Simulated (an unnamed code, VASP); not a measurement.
The cost of calculations on RuIr

The system is a crystal of composition RuIr.

Starting cell: 2 atoms, space group P4/mmm, edges of 2.758, 2.758 and 3.900 Å, angles of 90°, 14.83 Å³ per atom. Relaxations of cell and atoms, run with VASP 6.6.1. Settings: plane waves to 600 eV with PAW (Ir, Ru_pv); a 10×10×7 k mesh; no spin polarisation.

Method  Relaxed volume (Å³/atom)  Gap (eV)  Wall time  Hardware
PBE     14.13                     none      4.3 min    1 MPI rank, Intel Xeon Platinum 8259CL (Cascade Lake)
SCAN    13.45                     none      8.8 min    1 MPI rank, Intel Xeon 6975P-C (Granite Rapids)
r²SCAN  13.92                     none      6.8 min    1 MPI rank, Intel Xeon 6975P-C (Granite Rapids)

No ratio to PBE is drawn for SCAN or r²SCAN, since the runs differ in hardware and settings. The cell relaxes to 13.92 Å³ per atom with r²SCAN, against 14.13 with PBE.

The starting cell is the same as at the start above. Relaxation of cell and atoms, run with the unnamed code. Settings: plane waves to 420 eV with PAW; a 5×5×4 k mesh; no spin polarisation. B3LYP result: relaxed volume 14.20 Å³/atom, no gap.

The r²SCAN run was launched with:
    mpirun -np 1 vasp_std > vasp.out

Each time is the wall time of a single run on a shared host, where other jobs can slow it. The 5×5×4 mesh is coarse, and a denser one would cost more. The results hold for the settings shown, and need not be converged.
